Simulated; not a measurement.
# SnH6O3: results and run times by method

SnH6O3 has 10 atoms, and is taken here as neutral and with spin multiplicity 1. A geometry optimisation at the BHLYP-D4/def2-SVP level (98 basis functions) finished in 62 s, on 2 threads of an Arm Neoverse V1.

Neighbour distances at the start: Sn–O 1.96 Å, Sn–H 1.69 Å, O–H 0.96 Å, H–H 0.71 Å. No bond of normal length joins SnH4O3 and H2, which come within 2.21 Å. Geometry optimisation, computed with an electronic-structure code. Settings: def2-SVP (98 functions); core potential. BHLYP-D4 took 62 s on 2 threads of an Arm Neoverse V1. Result: energy −443.20409 hartree, dipole 0.48 D.

Neighbour distances at the start: Sn–O 1.98 to 2.01 Å, Sn–H 1.72 Å, O–H 0.98 Å, H–H 0.72 Å. No bond of normal length joins SnH4O3 and H2, which come within 2.21 Å. Geometry optimisation, run with an electronic-structure code. Settings: def2-SVP (98 functions); core potential. PBE took 27 s on 2 threads of an AMD EPYC 7R43 (Zen 3). Result: energy −443.14238 hartree, dipole 0.69 D.

The BHLYP-D4 run was launched with `dft run input.yaml --threads 2 --pin off --max-ram 3072MiB --backend cpu --events-out ev --progress --plain --runs-dir out`.

Each time is the wall time of a single run on a host shared with other jobs, which makes it rough. The times of the program are those of a development build of December 2026. Unless noted, its times include a search for a lower state from other starts. The results hold for the settings shown, and need not be converged.
